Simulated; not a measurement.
# C4H7Al: results and run times by method

C4H7Al (SMILES C=CC=[CH][AlH2]) has 12 atoms, and is taken here as neutral and with spin multiplicity 1. A run at the r²SCAN-D4/def2-SVP level (109 basis functions) needed 2.0 s, on 2 threads of an Arm Neoverse V2. Every run below took under ten seconds.

Neighbour distances: Al–C 1.97 Å, C–C 1.33 to 1.44 Å, Al–H 1.55 Å, C–H 1.08 to 1.09 Å. Single points, run with an electronic-structure code. Hardware for each run: 2 threads of an Arm Neoverse V2.
- r²SCAN-D4 (def2-SVP, 109 functions; no search from other starts): 2.0 s; energy −398.68394 hartree
- HF (STO-3G, 36 functions): 0.12 s; energy −392.61653 hartree

No cost ratio is given, since the runs differ in settings.

The r²SCAN-D4/def2-SVP run was launched with `dft run input.yaml --threads 2 --pin off --max-ram 4350MiB --events-out events.jsonl --progress --plain --runs-dir runs`.

Each time is the wall time of a single run on a shared host, where other jobs can slow it. The program was a development build of December 2026, and later builds may differ in speed. Unless noted, its times include a search for a lower state from other starts. The results hold for the settings shown, and need not be converged.
